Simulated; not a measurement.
# How long does r²SCAN take for AlBSiHF?

AlBSiHF has 5 atoms, and is taken here with a charge of +1 and with spin multiplicity 2. A run at the r²SCAN-D4/def2-SVP level (69 basis functions) needed 4.2 s, on 1 thread of an Arm Neoverse V1. Every run below took under ten seconds.

Neighbour distances include: Al–Si 2.40 Å, B–Si 1.96 Å, Al–B 2.32 Å, B–F 1.27 Å. Single points, run with an electronic-structure code. Settings: unrestricted. Hardware for each run: 1 thread of an Arm Neoverse V1.

| Method | Basis | Energy (hartree) | Wall time | Notes |
| --- | --- | --- | --- | --- |
| r²SCAN-D4 | def2-SVP (69 functions) | −656.52535 | 4.2 s | no search from other starts |
| HF | STO-3G (29 functions) | −647.40521 | 0.44 s |  |

No cost ratio is given, since the runs differ in settings.

The r²SCAN-D4/def2-SVP run was launched with `dft run input.yaml --threads 1 --pin off --max-ram 2610MiB --events-out events.jsonl --progress --plain --runs-dir runs`.

Each time is the wall time of a single run on a host shared with other jobs, which makes it rough. The program was a development build of December 2026, and later builds may differ in speed. Unless noted, its times include a search for a lower state from other starts. Results belong to these settings; their convergence is not shown here.
